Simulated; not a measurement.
The cost of calculations on Al3P3H6F6

Al3P3H6F6 has 18 atoms, and is taken here as neutral and with spin multiplicity 3, which need not be its ground state. A run at the PBE0-D4/def2-TZVP level (444 basis functions) took 8.0 s, on one NVIDIA H100 GPU and 2 threads of an AMD EPYC 7R13 (Zen 3). Every run below took under ten seconds.

Neighbour distances: Al–P 2.41 to 2.42 Å, Al–F 1.68 to 1.69 Å, P–H 1.42 to 1.43 Å. Single points, run with an electronic-structure code. Settings: def2-TZVP (444 functions); unrestricted; no search from other starts; density fitting. Each one ran with one NVIDIA H100 GPU and 2 threads of an AMD EPYC 7R13 (Zen 3).

Method     Energy (hartree)  Wall time  Notes
PBE-D4     −2353.34242       4.7 s      started from an earlier run
r²SCAN-D4  −2354.38757       6.5 s      started from an earlier run
PBE0-D4    −2353.47610       8.0 s

No ratio to PBE-D4 is drawn for r²SCAN-D4 or PBE0-D4, because of different settings or a start from an earlier run.

The PBE0-D4 run was launched with:
    dft run in.yaml --threads 2 --pin off --events-out ev --progress --plain --max-ram 20480MiB --backend cuda --devices 0, --max-vram 18GiB

Times are wall-clock times, each measured once on a shared host, where other jobs can slow it. Other jobs may have used the GPU too. The times of the program are those of a development build of December 2026. The results hold for the settings shown, and need not be converged.
